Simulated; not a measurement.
# Zr7O15Cl: results and run times by method

The system is a supercell of composition Zr7O15Cl with a charge of −3 per cell. A run at the PBE0 level (23 atoms, 1×1×1 shifted k mesh) finished in 5.3 s, on 8 threads of an Intel Xeon 6975P-C (Granite Rapids), building on an earlier run. Every run below took under ten seconds.

Cell: 23 atoms, edges of 7.358 Å, angles of 121°, 121° and 88.2°, 12.05 Å³ per atom. Single points with forces, run with an electronic-structure code. Settings: plane waves to 420 eV with PAW (an earlier set); a 1×1×1 shifted k mesh; no spin polarisation. Each one ran with 8 threads of an Intel Xeon 6975P-C (Granite Rapids).

| Method | Gap (eV) | Largest force (eV/Å) | Wall time | Notes |
| --- | --- | --- | --- | --- |
| PBE | 3.10 | 10.852 | 0.87 s |  |
| PBE0 | 5.40 | 11.533 | 5.3 s | started from an earlier run |

No ratio is drawn from the two times, since the runs differ in settings. From PBE to PBE0 the gap goes from 3.10 to 5.40 eV. The forces show that the atoms are well away from equilibrium.

The PBE0 run was launched with `dft run input.yaml --threads 8 --pin off --max-ram 18841MiB --backend cpu --events-out ev --progress --plain --runs-dir out`.

Times are wall-clock times, each measured once on a shared host, where other jobs can slow it. The program was a development build of December 2026, and later builds may differ in speed. Gaps lie between the cell's highest filled and lowest empty level on the k mesh. The 1×1×1 mesh is coarse, and a denser one would cost more. Results belong to these settings; their convergence is not shown here.
